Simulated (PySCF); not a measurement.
# C8H8Si at 2 levels of theory: results, times and hardware

C8H8Si (SMILES C1=Cc2ccccc2[SiH2]1) has 17 atoms, and is taken here as neutral and with spin multiplicity 1. An NMR calculation at the PBE0/pcSseg-1 level (200 basis functions) took 41 s in PySCF, on 1 thread of an Intel Xeon Platinum 8375C (Ice Lake). Every run below took under a minute.

Neighbour distances: Si–C 1.88 to 1.89 Å, C–C 1.34 to 1.46 Å, Si–H 1.46 Å, C–H 1.08 Å. NMR calculations, computed with PySCF 2.14.0 (with in-house routines). Settings: density fitting. Each one ran with 1 thread of an Intel Xeon Platinum 8375C (Ice Lake).
- B3LYP (cc-pVDZ, 170 functions): 27 s; mean C shielding 61.4 ppm, mean H shielding 25.29 ppm, HOMO–LUMO gap 4.86 eV
- PBE0 (pcSseg-1, 200 functions; also field gradients and fields on a grid): 41 s; mean C shielding 46.0 ppm, mean H shielding 24.91 ppm, HOMO–LUMO gap 5.20 eV

No ratio is drawn from the two times, since the runs differ in settings.

Times are wall-clock times, each measured once on a host shared with other jobs, which makes it rough. The results hold for the settings shown, and need not be converged.
